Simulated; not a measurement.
# Timings for Ge3Te3: PBE, PBE0 and more

Ge3Te3 has 6 atoms, and is taken here as neutral and with spin multiplicity 3, which need not be its ground state. A run at the PBE0-D4/def2-SVP level (174 basis functions) needed 23 s, on 4 threads of an Intel Xeon at 2.6 GHz.

Neighbour distances: Ge–Te 2.53 to 2.81 Å. Single points, computed with an electronic-structure code. Settings: def2-SVP (174 functions); unrestricted; no search from other starts; core potential. Each run used 4 threads of an Intel Xeon at 2.6 GHz.
- PBE-D4 (started from an earlier run): 14 s; energy −7033.48717 hartree
- r²SCAN-D4 (started from an earlier run): 33 s; energy −7034.71362 hartree
- PBE0-D4: 23 s; energy −7033.67374 hartree

No ratio to PBE-D4 is drawn for r²SCAN-D4 or PBE0-D4, because of different settings or a start from an earlier run.

The PBE0-D4 run was launched with `dft run in.yaml --threads 4 --pin off --events-out ev --progress --plain --max-ram 4787MiB`.

Times are wall-clock times, each measured once on a host shared with other jobs, which makes it rough. The times of the program are those of a development build of December 2026. The results hold for the settings shown, and need not be converged.
